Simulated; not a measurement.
# Timings for CH8NS: PBE, CCSD(T) and more

CH8NS (SMILES CS.[NH4+]) has 11 atoms, and is taken here with a charge of +1 and with spin multiplicity 1. A run at the CCSD(T)/def2-TZVPPD level (261 basis functions) finished in 1.8 min, on 4 threads of an Arm Neoverse V1.

Neighbour distances: C–S 1.81 Å, S–H 1.34 Å, N–H 1.02 to 1.08 Å, C–H 1.09 Å. No bond of normal length joins NH4 and CH4S, which come within 2.07 Å. Single points, run with an electronic-structure code. Each run used 4 threads of an Arm Neoverse V1.

| Method | Basis | Energy (hartree) | Correlation energy (hartree) | HOMO–LUMO gap (eV) | Wall time | Notes |
| --- | --- | --- | --- | --- | --- | --- |
| BLYP-D4 | def2-TZVPPD (261 functions) | −495.63523 | – | – | 2.3 s |  |
| PBE-D4 | def2-TZVPPD (261 functions) | −495.38105 | – | – | 2.3 s |  |
| B97M-V | def2-TZVPPD (261 functions) | −495.56593 | – | – | 9.0 s |  |
| r²SCAN-D4 | def2-TZVPPD (261 functions) | −495.59339 | – | – | 3.9 s |  |
| HF | STO-3G (27 functions) | −488.79593 | – | – | 0.10 s |  |
| HSE06-D4 | def2-TZVPPD (261 functions) | −495.41472 | – | – | 2.6 s |  |
| PBE0-D4 | def2-TZVPPD (261 functions) | −495.42829 | – | 6.72 | 2.7 s |  |
| ωB97M-V | def2-TZVPPD (261 functions) | −495.58898 | – | – | 8.0 s |  |
| B2PLYP | def2-TZVPPD (261 functions) | −495.46339 | – | – | 5.5 s | 7 frozen orbitals |
| MP2 | def2-QZVPPD (469 functions) | −494.99680 | −0.64301 | – | 19 s | 7 frozen orbitals |
| CCSD(T) | def2-TZVPPD (261 functions) | −495.01179 | −0.67345 | – | 1.8 min | 7 frozen orbitals |

At the same numerical settings on the same kind of machine, ωB97M-V/def2-TZVPPD took about 3.5 times as long as PBE-D4/def2-TZVPPD, B2PLYP/def2-TZVPPD about 2.4 times and CCSD(T)/def2-TZVPPD about 47 times. No ratio to PBE-D4/def2-TZVPPD is drawn for MP2/def2-QZVPPD, since the runs differ in settings.

The CCSD(T)/def2-TZVPPD run was launched with `dft run in.yaml --threads 4 --pin off --events-out ev --progress --plain --max-ram 9574MiB`.

Each time is the wall time of a single run on a host shared with other jobs, which makes it rough. The times of the program are those of a development build of December 2026. Unless noted, its times include a search for a lower state from other starts. The results hold for the settings shown, and need not be converged.
